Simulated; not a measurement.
# What PBE and CCSD(T) cost for C3H5IO

C3H5IO (SMILES IC1CCO1) has 10 atoms, and is taken here as neutral and with spin multiplicity 1. A run at the CCSD(T)/def2-TZVPP level (244 basis functions) took 4.6 min, on 4 threads of an Arm Neoverse V1.

Neighbour distances: C–I 2.20 Å, C–O 1.39 to 1.44 Å, C–C 1.52 to 1.53 Å, C–H 1.09 Å. Single points, run with an electronic-structure code. Settings: core potential. Hardware for each run: 4 threads of an Arm Neoverse V1.

| Method | Basis | Energy (hartree) | Correlation energy (hartree) | HOMO–LUMO gap (eV) | Dipole (D) | Wall time | Notes |
| --- | --- | --- | --- | --- | --- | --- | --- |
| PBE-D4 | def2-TZVPP (244 functions) | −490.05850 | – | 4.26 | 3.08 | 2.8 s | also forces |
| r²SCAN-D4 | def2-TZVPP (244 functions) | −490.30531 | – | 4.72 | 3.21 | 5.5 s | also forces |
| B3LYP-D4 | def2-TZVPP (244 functions) | −490.40598 | – | 5.82 | 3.09 | 5.5 s | also forces |
| PBE0-D4 | def2-TZVPP (244 functions) | −490.09517 | – | 6.31 | – | 3.4 s |  |
| ωB97X-V | def2-TZVPP (244 functions) | −490.22661 | – | 10.70 | – | 8.5 s |  |
| B2PLYP | def2-TZVPP (244 functions) | −489.96936 | – | – | – | 7.0 s | 8 frozen orbitals |
| MP2 | def2-QZVPP (460 functions) | −489.53269 | −1.45751 | – | – | 24 s | 8 frozen orbitals |
| CCSD(T) | def2-TZVPP (244 functions) | −489.33931 | −1.27397 | – | – | 4.6 min | 8 frozen orbitals |

With matching settings and hardware, r²SCAN-D4/def2-TZVPP took about 2.0 times as long as PBE-D4/def2-TZVPP, and B3LYP-D4/def2-TZVPP about 2.0 times. No ratio to PBE-D4/def2-TZVPP is drawn for the other higher levels, since the runs differ in settings.

The CCSD(T)/def2-TZVPP run was launched with `dft run in.yaml --threads 4 --pin off --events-out ev --progress --plain --max-ram 10444MiB`.

Each time is the wall time of a single run on a shared host, where other jobs can slow it. The times of the program are those of a development build of December 2026. Unless noted, its times include a search for a lower state from other starts. Results belong to these settings; their convergence is not shown here.
